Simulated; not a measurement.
# What PBE and CCSD(T) cost for ScN3H6

ScN3H6 has 10 atoms, and is taken here with a charge of +1 and with spin multiplicity 2. A run at the CCSD(T)/def2-TZVP level (174 basis functions) needed 7.5 min, on 4 threads of an Arm Neoverse V2, building on an earlier run. Every run below took under ten minutes.

Neighbour distances: Sc–N 1.99 Å, N–H 1.03 Å. Single points, computed with an electronic-structure code. Settings: def2-TZVP (174 functions); unrestricted; no search from other starts; started from an earlier run. Each one ran with 4 threads of an Arm Neoverse V2.
- PBE-D4: 2.6 s; energy −928.04684 hartree
- r²SCAN-D4: 6.5 s; energy −928.33360 hartree
- PBE0-D4: 4.1 s; energy −928.06332 hartree
- CCSD(T) (8 frozen orbitals): 7.5 min; energy −927.45763 hartree, correlation energy −0.94984 hartree

No ratio to PBE-D4 is drawn for r²SCAN-D4, PBE0-D4 or CCSD(T), because of different settings or a start from an earlier run.

The CCSD(T) run was launched with `dft run in.yaml --threads 4 --pin off --events-out ev --progress --plain --max-ram 3916MiB`.

Each time is the wall time of a single run on a host shared with other jobs, which makes it rough. The times of the program are those of a development build of December 2026. Results belong to these settings; their convergence is not shown here.
